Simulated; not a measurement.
Cd7S7: results and run times by method

Cd7S7 has 14 atoms, and is taken here with a charge of +1 and with spin multiplicity 2. A run at the HSE06-D4/def2-TZVP level (539 basis functions) needed 13 s, on one NVIDIA H100 GPU and 2 threads of an AMD EPYC 7R13 (Zen 3), building on an earlier run. Every run below took under a minute.

Neighbour distances: Cd–Cd 3.20 to 3.55 Å, Cd–S 2.31 to 2.84 Å. Single points, run with an electronic-structure code. Settings: def2-TZVP (539 functions); unrestricted; no search from other starts; density fitting; core potential. Each run used one NVIDIA H100 GPU and 2 threads of an AMD EPYC 7R13 (Zen 3).

Method    Energy (hartree)  Wall time  Notes
PBE-D4    −3960.88693       14 s       started from an earlier run
HSE06-D4  −3960.95561       13 s       started from an earlier run
PBE0-D4   −3961.00990       21 s

No ratio to PBE-D4 is drawn for HSE06-D4 or PBE0-D4, because of different settings or a start from an earlier run.

The HSE06-D4 run was launched with:
    dft run in.yaml --threads 2 --pin off --events-out ev --progress --plain --max-ram 32768MiB --backend cuda --devices 0, --max-vram 18GiB

Each time is the wall time of a single run on a host shared with other jobs, which makes it rough. Other jobs may have used the GPU too. The program was a development build of December 2026, and later builds may differ in speed. The results hold for the settings shown, and need not be converged.
